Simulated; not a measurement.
# What r²SCAN and PBE0 cost for C5H8Cl

C5H8Cl (SMILES C[C+](C)C=CCl) has 14 atoms, and is taken here with a charge of +1 and with spin multiplicity 3, which need not be its ground state. A run at the PBE0/def2-SVPD level (191 basis functions) took 11 s, on 2 threads of an Intel Xeon at 2.7 GHz. Every run below took under a minute.

Neighbour distances: C–Cl 1.67 Å, C–C 1.38 to 1.48 Å, C–H 1.09 to 1.11 Å. Single point, computed with an electronic-structure code. Settings: def2-SVPD (191 functions); unrestricted. PBE0 took 11 s on 2 threads of an Intel Xeon at 2.7 GHz. Result: energy −654.48838 hartree.

Another geometry was used too. Neighbour distances: C–Cl 1.66 Å, C–C 1.37 to 1.47 Å, C–H 1.08 to 1.09 Å. Single point, computed with an electronic-structure code. Settings: def2-SVP (128 functions); unrestricted; no search from other starts. r²SCAN-D4 took 6.0 s on 2 threads of an Intel Xeon at 2.7 GHz. Result: energy −654.71704 hartree.

The PBE0/def2-SVPD run was launched with `dft run input.yaml --threads 2 --pin off --max-ram 4350MiB --events-out events.jsonl --progress --plain --runs-dir runs`.

Each time is the wall time of a single run on a host shared with other jobs, which makes it rough. The program was a development build of December 2026, and later builds may differ in speed. Unless noted, its times include a search for a lower state from other starts. Results belong to these settings; their convergence is not shown here.
